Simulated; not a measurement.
# Timings for InBSiH6O: r²SCAN, CCSD(T) and more

InBSiH6O has 10 atoms, and is taken here as neutral and with spin multiplicity 1. A run at the CCSD(T)/def2-SVP level (102 basis functions) needed 6.6 s, on 2 threads of an Intel Xeon Platinum 8488C (Sapphire Rapids).

Neighbour distances include: In–O 2.35 Å, In–B 2.49 Å, Si–O 1.67 Å, B–O 1.51 Å. Single points, run with an electronic-structure code. Settings: core potential. Each run used 2 threads of an Intel Xeon Platinum 8488C (Sapphire Rapids).

| Method | Basis | Energy (hartree) | Correlation energy (hartree) | HOMO–LUMO gap (eV) | Dipole (D) | Wall time | Notes |
| --- | --- | --- | --- | --- | --- | --- | --- |
| PBE0 | def2-TZVPD (230 functions) | −583.19380 | – | 5.98 | 3.15 | 6.9 s | also forces |
| MP2 | def2-TZVPP (238 functions) | −582.08956 | −0.77368 | – | – | 5.1 s | 11 frozen orbitals |
| CCSD(T) | def2-SVP (102 functions) | −581.61819 | −0.53513 | – | – | 6.6 s | 11 frozen orbitals |

No ratio to PBE0/def2-TZVPD is drawn for MP2/def2-TZVPP or CCSD(T)/def2-SVP, since the runs differ in settings.

Another geometry was used too. Neighbour distances include: In–O 2.26 Å, In–B 2.68 Å, Si–O 1.61 Å, B–O 1.56 Å. Single point, run with an electronic-structure code. Settings: def2-SVP (102 functions); no search from other starts; core potential. r²SCAN-D4 took 1.4 s on 2 threads of an Intel Xeon Platinum 8488C (Sapphire Rapids). Result: energy −583.18780 hartree, HOMO–LUMO gap 3.95 eV.

The CCSD(T)/def2-SVP run was launched with `dft run input.yaml --threads 2 --pin off --max-ram 4350MiB --events-out events.jsonl --progress --plain --runs-dir runs`.

Times are wall-clock times, each measured once on a host shared with other jobs, which makes it rough. The program was a development build of December 2026, and later builds may differ in speed. Unless noted, its times include a search for a lower state from other starts. The results hold for the settings shown, and need not be converged.
